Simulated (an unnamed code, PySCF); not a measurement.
The cost of calculations on C5H8O2

C5H8O2 (SMILES COC1(C=O)CC1) has 15 atoms, and is taken here as neutral and with spin multiplicity 1. A run at the CCSD(T)/def2-SVP level (138 basis functions) needed 82 s in the unnamed code, on 2 threads of an Intel Xeon at 2.5 GHz (Skylake/Cascade Lake).

Neighbour distances: C–O 1.20 to 1.41 Å, C–C 1.48 to 1.52 Å, C–H 1.08 to 1.11 Å. NMR calculations, computed with PySCF 2.14.0 (with in-house routines). Settings: density fitting. Each one ran with 1 thread of an Arm Neoverse V2.

Method  Basis                      Mean C shielding (ppm)  Mean H shielding (ppm)  HOMO–LUMO gap (eV)  Notes
B97-D   def2-SVPD (210 functions)  116.9                   28.50                   3.82                also field gradients, a triplet excitation and fields on a grid
B97-2   6-311G** (174 functions)   114.1                   28.85                   6.07
PBE0    pcSseg-1 (159 functions)   109.0                   28.39                   6.41                also field gradients

No ratio to B97-D/def2-SVPD is drawn for B97-2/6-311G** or PBE0/pcSseg-1, since the runs differ in settings.

Another geometry was used too. Neighbour distances: C–O 1.21 to 1.41 Å, C–C 1.49 to 1.52 Å, C–H 1.09 to 1.13 Å. Single points, run with the unnamed code. Hardware for each run: 2 threads of an Intel Xeon at 2.5 GHz (Skylake/Cascade Lake).

Method   Basis                       Energy (hartree)  Correlation energy (hartree)  Wall time  Notes
MP2      def2-TZVPP (329 functions)  −345.09118        −1.29374                      45 s       7 frozen orbitals
CCSD(T)  def2-SVP (138 functions)    −344.54044        −1.13684                      82 s       7 frozen orbitals

No ratio is drawn from the two times, since the runs differ in settings.

Neighbour distances: C–O 1.20 to 1.41 Å, C–C 1.48 to 1.52 Å, C–H 1.08 to 1.11 Å. Single point, computed with the unnamed code. Settings: def2-SVP (138 functions); no search from other starts. r²SCAN-D4 took 6.9 s on 2 threads of an Intel Xeon at 2.5 GHz (Skylake/Cascade Lake). Result: energy −345.28579 hartree, HOMO–LUMO gap 4.22 eV.

The CCSD(T)/def2-SVP run was launched with:
    dft run input.yaml --threads 2 --pin off --max-ram 5220MiB --events-out events.jsonl --progress --plain --runs-dir runs

Each time is the wall time of a single run on a host shared with other jobs, which makes it rough. The times of the unnamed code are those of a development build of December 2026. Unless noted, its times include a search for a lower state from other starts. The results hold for the settings shown, and need not be converged.
